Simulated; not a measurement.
# Timings for HgAl2Te4: PBEsol and r²SCAN

The system is a crystal of composition HgAl2Te4. A relaxation of cell and atoms at the r²SCAN+rVV10 level (7 atoms, 4×4×8 k mesh) took 1.8 min, on 4 threads of an Arm Neoverse V2. Every run below took under five minutes.

Starting cell: 7 atoms, space group P4/mmm, edges of 7.446, 7.446 and 3.346 Å, angles of 90°, 26.50 Å³ per atom. Relaxation of cell and atoms, computed with an electronic-structure code. Settings: plane waves to 500 eV with PAW; a 4×4×8 k mesh; no spin polarisation. r²SCAN+rVV10 took 1.8 min on 4 threads of an Arm Neoverse V2. Result: relaxed volume 27.64 Å³/atom, no gap.

Starting cell: 7 atoms, space group P1, edges of 7.350, 7.486 and 3.387 Å, angles of 90.8°, 90.4° and 90.6°, 26.61 Å³ per atom. Relaxation of cell and atoms, computed with an electronic-structure code. Further output: fields on a grid. Settings: plane waves to 420 eV with PAW; a 2×2×6 k mesh; no spin polarisation. PBEsol took 3.3 min on 4 threads of an Arm Neoverse V2. Result: relaxed volume 29.51 Å³/atom, gap 0.43 eV.

The r²SCAN+rVV10 run was launched with `dft run input.yaml --threads 4 --pin off --max-ram 4608MiB --backend cpu --events-out ev --progress --plain --runs-dir out`.

Times are wall-clock times, each measured once on a shared host, where other jobs can slow it. The times of the program are those of a development build of December 2026. Gaps are read on the k mesh, which can miss the band edges. The results hold for the settings shown, and need not be converged.
